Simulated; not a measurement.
# What PBEsol and HSE06 cost for NaBe32Te32

The system is a supercell of composition NaBe32Te32 with a charge of +1 per cell. A run at the HSE06 level (65 atoms, 1×1×1 shifted k mesh) took 22 s, on one NVIDIA GB200 GPU and 8 threads of an Arm Neoverse V2. Every run below took under a minute.

Cell: 65 atoms, edges of 11.209 Å, angles of 90°, 21.67 Å³ per atom. Single point with forces, populations and analysis of states, run with an electronic-structure code. Settings: plane waves to 420 eV with PAW; a 1×1×1 shifted k mesh; no spin polarisation; symmetry off. HSE06 took 22 s on one NVIDIA GB200 GPU and 8 threads of an Arm Neoverse V2. Result: gap 3.30 eV, largest force 0.044 eV/Å.

Starting cell: 65 atoms, edges of 11.209 Å, angles of 90°, 21.67 Å³ per atom. Its atoms' positions may differ from those above. Relaxation of the atoms, run with an electronic-structure code. Further output: populations. Settings: plane waves to 420 eV with PAW; a 1×1×1 shifted k mesh; no spin polarisation; symmetry off. PBEsol took 3.6 s on one NVIDIA GB200 GPU and 8 threads of an Arm Neoverse V2. Result: gap 2.48 eV.

The HSE06 run was launched with `dft run in.yaml --threads 8 --pin off --max-ram 118750MiB --runs-dir r --events-out ev --progress --plain --backend cuda --devices 0, --max-vram 170GiB`.

Each time is the wall time of a single run on a shared host, where other jobs can slow it. Other jobs may have used the GPU too. The times of the program are those of a development build of December 2026. Gaps lie between the cell's highest filled and lowest empty level on the k mesh. Results belong to these settings; their convergence is not shown here.
